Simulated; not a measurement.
# How long does CCSD(T) take for BSiCl5?

BSiCl5 (SMILES ClB(Cl)[Si](Cl)(Cl)Cl) has 7 atoms, and is taken here as neutral and with spin multiplicity 3, which need not be its ground state. A run at the CCSD(T)/def2-SVP level (122 basis functions) needed 57 s, on 2 threads of an Intel Xeon Platinum 8375C (Ice Lake).

Neighbour distances: Si–Cl 2.04 Å, B–Cl 1.78 Å, B–Si 2.21 Å. Single points, computed with an electronic-structure code. Settings: unrestricted. Each one ran with 2 threads of an Intel Xeon Platinum 8375C (Ice Lake).

| Method | Basis | Energy (hartree) | Correlation energy (hartree) | Wall time | Notes |
| --- | --- | --- | --- | --- | --- |
| MP2 | def2-TZVPP (283 functions) | −2612.44688 | −1.13309 | 26 s | 31 frozen orbitals |
| CCSD(T) | def2-SVP (122 functions) | −2611.29689 | −0.90756 | 57 s | 31 frozen orbitals |

No ratio is drawn from the two times, since the runs differ in settings.

Another geometry was used too. Neighbour distances: Si–Cl 2.05 Å, B–Cl 1.74 Å, B–Si 2.02 Å. Single point, computed with an electronic-structure code. Settings: def2-SVPD (179 functions); unrestricted. PBE0 took 12 s on 2 threads of an Intel Xeon Platinum 8375C (Ice Lake). Result: energy −2613.73641 hartree.

The CCSD(T)/def2-SVP run was launched with `dft run input.yaml --threads 2 --pin off --max-ram 5220MiB --events-out events.jsonl --progress --plain --runs-dir runs`.

Times are wall-clock times, each measured once on a shared host, where other jobs can slow it. The program was a development build of December 2026, and later builds may differ in speed. Unless noted, its times include a search for a lower state from other starts. Results belong to these settings; their convergence is not shown here.
